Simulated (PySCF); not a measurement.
# The cost of calculations on C5H8F2

C5H8F2 (SMILES FCC=CCCF) has 15 atoms, and is taken here as neutral and with spin multiplicity 1. A TDDFT calculation at the PBE0/def2-SVPD level (210 basis functions) took 32 s in PySCF, on 1 thread of an Intel Xeon at 2.6 GHz. Every run below took under a minute.

Neighbour distances: C–F 1.37 Å, C–C 1.32 to 1.53 Å, C–H 1.08 to 1.10 Å. TDDFT calculations with polarisability, computed with PySCF 2.14.0 (with in-house routines). Settings: density fitting. Hardware for each run: 1 thread of an Intel Xeon at 2.6 GHz.

| Method | Basis | Lowest singlet excitation (eV) | HOMO–LUMO gap (eV) | Wall time | Notes |
| --- | --- | --- | --- | --- | --- |
| PW91 | 6-31G* (114 functions) | 6.78 | 5.40 | 8.4 s | 1 singlet and 5 triplets; Tamm–Dancoff; continuum solvent, water |
| PBE0 | def2-SVPD (210 functions) | 7.00 | 7.48 | 32 s | 6 singlets and 2 triplets |

No cost ratio is given, since the runs differ in settings.

Each time is the wall time of a single run on a host shared with other jobs, which makes it rough. Results belong to these settings; their convergence is not shown here.
